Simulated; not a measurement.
# C2H6FGaO: results and run times by method

C2H6FGaO has 11 atoms, and is taken here with a charge of +1 and with spin multiplicity 2. A run at the CCSD(T)/def2-TZVPP level (256 basis functions) finished in 18 s, on one NVIDIA H100 GPU and 2 threads of an AMD EPYC 7R13 (Zen 3).

Neighbour distances include: Ga–F 1.75 Å, Ga–O 1.77 Å, Ga–C 1.94 Å, C–O 1.40 Å. Single points, run with an electronic-structure code. Settings: unrestricted.

| Method | Basis | Energy (hartree) | Correlation energy (hartree) | Wall time | Hardware | Notes |
| --- | --- | --- | --- | --- | --- | --- |
| PBE-D4 | def2-TZVPP (256 functions) | −2178.98360 | – | 27 s | 2 threads, AMD EPYC 7R13 (Zen 3) |  |
| r²SCAN-D4 | def2-TZVPP (256 functions) | −2179.41729 | – | 67 s | 2 threads, AMD EPYC 7R13 (Zen 3) |  |
| B3LYP-D4 | def2-TZVPP (256 functions) | −2179.61234 | – | 40 s | 2 threads, AMD EPYC 7R13 (Zen 3) |  |
| PBE0-D4 | def2-TZVPP (256 functions) | −2179.02122 | – | 49 s | 2 threads, AMD EPYC 7R13 (Zen 3) |  |
| ωB97M-V | def2-TZVPP (256 functions) | −2179.34091 | – | 98 s | 2 threads, AMD EPYC 7R13 (Zen 3) |  |
| B2PLYP | def2-TZVPP (256 functions) | −2179.00011 | – | 50 s | 2 threads, AMD EPYC 7R13 (Zen 3) | 13 frozen orbitals |
| MP2 | def2-QZVPP (497 functions) | −2177.98951 | −1.31271 | 11 s | 1 × NVIDIA H100 + 2 threads, AMD EPYC 7R13 (Zen 3) | 13 frozen orbitals |
| CCSD(T) | def2-TZVPP (256 functions) | −2177.70065 | −1.07710 | 18 s | 1 × NVIDIA H100 + 2 threads, AMD EPYC 7R13 (Zen 3) | 13 frozen orbitals |

No ratio to PBE-D4/def2-TZVPP is drawn for the higher levels, because of different hardware or settings or searches for a lower state.

The CCSD(T)/def2-TZVPP run was launched with `dft run in.yaml --threads 2 --pin off --events-out ev --progress --plain --max-ram 22528MiB --backend cuda --devices 0, --max-vram 18GiB`.

Times are wall-clock times, each measured once on a host shared with other jobs, which makes it rough. Other jobs may have used the GPU too. The program was a development build of December 2026, and later builds may differ in speed. Unless noted, its times include a search for a lower state from other starts. Results belong to these settings; their convergence is not shown here.
